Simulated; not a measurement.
# The cost of calculations on Ga3Al13Sb16

The system is a periodic cell of composition Ga3Al13Sb16. A run at the HSE06 level (64 atoms, 1×1×1 k mesh) needed 32 s, on one NVIDIA GB200 GPU and 8 threads of an Arm Neoverse V2. Every run below took under a minute.

Cell: 64 atoms, space group P1, edges of 12.298 Å, angles of 90°, 29.06 Å³ per atom. Single point with forces, populations and analysis of states, run with an electronic-structure code. Settings: plane waves to 420 eV with PAW; a 1×1×1 k mesh; no spin polarisation. HSE06 took 32 s on one NVIDIA GB200 GPU and 8 threads of an Arm Neoverse V2. Result: gap 1.59 eV, largest force 0.053 eV/Å.

Starting cell: 64 atoms, space group P1, edges of 12.298 Å, angles of 90°, 29.06 Å³ per atom. Its atoms' positions may differ from those above. Relaxation of the atoms and part of the cell, computed with an electronic-structure code. Further output: populations. Settings: plane waves to 420 eV with PAW; a 1×1×1 shifted k mesh; no spin polarisation; symmetry off. PBEsol took 4.9 s on one NVIDIA GB200 GPU and 8 threads of an Arm Neoverse V2. Result: relaxed volume 29.06 Å³/atom, gap 1.31 eV.

The HSE06 run was launched with `dft run in.yaml --threads 8 --pin off --max-ram 118750MiB --runs-dir r --events-out ev --progress --plain --backend cuda --devices 0, --max-vram 170GiB`.

Each time is the wall time of a single run on a shared host, where other jobs can slow it. Other jobs may have used the GPU too. The program was a development build of December 2026, and later builds may differ in speed. Gaps are read on the k mesh, which can miss the band edges. Results belong to these settings; their convergence is not shown here.
